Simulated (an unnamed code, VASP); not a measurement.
# How long does r²SCAN take for SiF2?

The system is a crystal of composition SiF2. A run at the r²SCAN level (3 atoms, 12×12×6 k mesh) needed 6.8 s in the unnamed code, on 1 thread of an Intel Xeon Platinum 8259CL (Cascade Lake).

Starting cell: 3 atoms, space group P6/mmm, edges of 2.775, 2.775 and 6.224 Å, angles of 90°, 90° and 120°, 13.84 Å³ per atom. Relaxation of cell and atoms, computed with VASP 6.6.1. Settings: plane waves to 600 eV with PAW (F, Si); a 12×12×6 k mesh; no spin polarisation; PBE. Result: relaxed volume 13.82 Å³/atom, no gap.

Another cell: 3 atoms, space group P6/mmm, edges of 2.777, 2.777 and 6.518 Å, angles of 90°, 90° and 120°, 14.52 Å³ per atom. Single point with forces and stress, run with the unnamed code. Settings: plane waves to 500 eV with PAW; a 12×12×6 k mesh; no spin polarisation. r²SCAN took 6.8 s on 1 thread of an Intel Xeon Platinum 8259CL (Cascade Lake). Result: no gap, pressure −3.8 GPa, largest force 0.550 eV/Å.

The forces show that the atoms are well away from equilibrium.

The r²SCAN run was launched with `dft run input.yaml --threads 1 --pin off --max-ram 2560MiB --backend cpu --events-out ev --progress --plain --runs-dir out`.

Each time is the wall time of a single run on a host shared with other jobs, which makes it rough. The unnamed code was a development build of December 2026, and later builds may differ in speed. Results belong to these settings; their convergence is not shown here.
